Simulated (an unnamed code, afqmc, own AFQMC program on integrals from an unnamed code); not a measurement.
# CAlN: results and run times by method

CAlN has 3 atoms, and is taken here as neutral and with spin multiplicity 3, which need not be its ground state. A run at the CCSDT(Q)/cc-pVTZ level (94 basis functions) needed 24 s in the unnamed code, on one NVIDIA H100 GPU and 2 threads of an AMD EPYC 7R13 (Zen 3).

Neighbour distances: Al–N 1.86 Å, C–N 1.18 Å. Single points, run with the unnamed code. Settings: unrestricted.

| Method | Basis | Energy (hartree) | Correlation energy (hartree) | Dipole (D) | Wall time | Hardware | Notes |
| --- | --- | --- | --- | --- | --- | --- | --- |
| LDA | cc-pVTZ (94 functions) | −333.35237 | – | – | 4.6 s | 1 × NVIDIA H100 + 2 threads, AMD EPYC 7R13 (Zen 3) |  |
| PBE | cc-pVTZ (94 functions) | −334.95562 | – | – | 3.9 s | 1 × NVIDIA H100 + 2 threads, AMD EPYC 7R13 (Zen 3) |  |
| r²SCAN | cc-pVTZ (94 functions) | −335.12653 | – | 4.15 | 3.8 s | 1 × NVIDIA H100 + 2 threads, AMD EPYC 7R13 (Zen 3) | also forces |
| HF | cc-pVTZ (94 functions) | −334.20690 | – | – | 4.3 s | 1 thread, AMD EPYC 7R13 (Zen 3) |  |
| B3LYP | cc-pVTZ (94 functions) | −335.22164 | – | – | 2.8 s | 1 × NVIDIA H100 + 2 threads, AMD EPYC 7R13 (Zen 3) |  |
| PBE0 | def2-QZVPP (184 functions) | −334.98985 | – | – | 7.5 s | 1 × NVIDIA H100 + 2 threads, AMD EPYC 7R13 (Zen 3) |  |
| ωB97M-V | cc-pVTZ (94 functions) | −335.15674 | – | 4.18 | 6.0 s | 1 × NVIDIA H100 + 2 threads, AMD EPYC 7R13 (Zen 3) | also forces |
| B2PLYP | cc-pVTZ (94 functions) | −335.01760 | – | – | 2.3 s | 1 × NVIDIA H100 + 2 threads, AMD EPYC 7R13 (Zen 3) | 7 frozen orbitals |
| RPA@PBE | cc-pVTZ (94 functions) | −334.75720 | −0.59754 | – | 3.7 s | 1 × NVIDIA H100 + 2 threads, AMD EPYC 7R13 (Zen 3) | 7 frozen orbitals |
| CCSD(T) | cc-pVTZ (94 functions) | −334.58161 | −0.37471 | – | 14 s | 1 × NVIDIA H100 + 2 threads, AMD EPYC 7R13 (Zen 3) | 7 frozen orbitals; also forces |
| CCSD(T) | def2-QZVPP (184 functions) | −334.61343 | −0.39542 | – | 17 s | 1 × NVIDIA H100 + 2 threads, AMD EPYC 7R13 (Zen 3) | 7 frozen orbitals |
| CCSDT(Q) | cc-pVTZ (94 functions) | −334.58350 | −0.37660 | – | 24 s | 1 × NVIDIA H100 + 2 threads, AMD EPYC 7R13 (Zen 3) | 7 frozen orbitals |

No ratio to PBE/cc-pVTZ is drawn for the higher levels, because of different settings or searches for a lower state. CCSDT(Q)/cc-pVTZ lies 1.89 millihartree below CCSD(T)/cc-pVTZ. A busy host probably lengthened the runs of PBE/cc-pVTZ, B3LYP/cc-pVTZ and RPA@PBE/cc-pVTZ.

The geometry is the same as above. Single point, run with afqmc (an in-house AFQMC program). Settings: cc-pVDZ (46 functions); unrestricted; 12 correlated electrons; integrals made beforehand. AFQMC/HF (phaseless, with the HF trial state; statistical error 3.66 millihartree) result: energy −334.48493 hartree.

Another geometry was used too. Neighbour distances: Al–N 1.80 Å, C–N 1.22 Å. The geometry need not be a minimum. Single points, computed with the unnamed code. Each one ran with 1 thread of an Arm Neoverse V1.

| Method | Basis | Energy (hartree) | Correlation energy (hartree) | Wall time | Notes |
| --- | --- | --- | --- | --- | --- |
| PBE | cc-pVDZ (46 functions) | −334.91842 | – | 10 s | unrestricted |
| MP2 | def2-mTZVP (60 functions) | −334.48989 | −0.30182 | 6.5 s | 7 frozen orbitals; restricted open-shell |
| SC-NEVPT2(8,7) | cc-pVDZ (46 functions) | −334.44802 | – | 16 s | frozen core; restricted open-shell; also forces |

No ratio to PBE/cc-pVDZ is drawn for MP2/def2-mTZVP or SC-NEVPT2(8,7)/cc-pVDZ, since the runs differ in settings.

The CCSDT(Q)/cc-pVTZ run was launched with `dft run in.yaml --threads 2 --pin off --events-out ev --progress --plain --max-ram 16896MiB --backend cuda --devices 0, --max-vram 18GiB`.

Times are wall-clock times, each measured once on a host shared with other jobs, which makes it rough. Other jobs may have used the GPU too. The times of the unnamed code are those of a development build of December 2026. Unless noted, its times include a search for a lower state from other starts. The results hold for the settings shown, and need not be converged.
